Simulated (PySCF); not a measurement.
# How long does PBE0 take for C5H8Si?

C5H8Si (SMILES CC#C[SiH]1CC1) has 14 atoms, and is taken here as neutral and with spin multiplicity 1. An NMR calculation at the PBE0/pcSseg-1 level (149 basis functions) took 26 s in PySCF, on 1 thread of an Arm Neoverse N1.

Neighbour distances: Si–C 1.81 to 1.86 Å, C–C 1.22 to 1.54 Å, Si–H 1.48 Å, C–H 1.10 Å. NMR calculations, run with PySCF 2.14.0 (with in-house routines). Settings: density fitting. Hardware for each run: 1 thread of an Arm Neoverse N1.
- PBE0 (pcSseg-1, 149 functions; also field gradients): 26 s; mean C shielding 146.6 ppm, mean H shielding 29.89 ppm, HOMO–LUMO gap 6.42 eV
- ωB97X-D (pcSseg-2, 335 functions): 2.1 min; mean C shielding 145.9 ppm, mean H shielding 30.03 ppm, HOMO–LUMO gap 9.73 eV

No ratio is drawn from the two times, since the runs differ in settings.

Times are wall-clock times, each measured once on a host shared with other jobs, which makes it rough. Results belong to these settings; their convergence is not shown here.
